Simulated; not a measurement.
# How long does HSE06 take for BeSi53O108?

The system is a supercell of composition BeSi53O108 with a charge of −2 per cell. A run at the HSE06 level (162 atoms, 1×1×1 shifted k mesh) needed 2.7 min, on one NVIDIA GB300 GPU and 8 threads of an Arm Neoverse V2. Every run below took under five minutes.

Cell: 162 atoms, edges of 14.852, 14.852 and 10.886 Å, angles of 90°, 90° and 120°, 12.84 Å³ per atom. Single point with forces, populations and analysis of states, computed with an electronic-structure code. Settings: plane waves to 420 eV with PAW; a 1×1×1 shifted k mesh; no spin polarisation; symmetry off. HSE06 took 2.7 min on one NVIDIA GB300 GPU and 8 threads of an Arm Neoverse V2. Result: gap 5.97 eV, largest force 0.506 eV/Å.

The forces show that the atoms are well away from equilibrium.

Starting cell: 162 atoms, edges of 14.852, 14.852 and 10.886 Å, angles of 90°, 90° and 120°, 12.84 Å³ per atom. Its atoms' positions may differ from those above. Relaxation of the atoms, computed with an electronic-structure code. Further output: populations. Settings: plane waves to 420 eV with PAW; a 1×1×1 shifted k mesh; no spin polarisation; symmetry off. PBEsol took 34 s on one NVIDIA GB300 GPU and 8 threads of an Arm Neoverse V2. Result: gap 4.18 eV.

The HSE06 run was launched with `dft run in.yaml --threads 8 --pin off --max-ram 118750MiB --runs-dir r --events-out ev --progress --plain --backend cuda --devices 0,`.

Times are wall-clock times, each measured once on a shared host, where other jobs can slow it. Other jobs may have used the GPU too. The times of the program are those of a development build of December 2026. Gaps lie between the cell's highest filled and lowest empty level on the k mesh. Results belong to these settings; their convergence is not shown here.
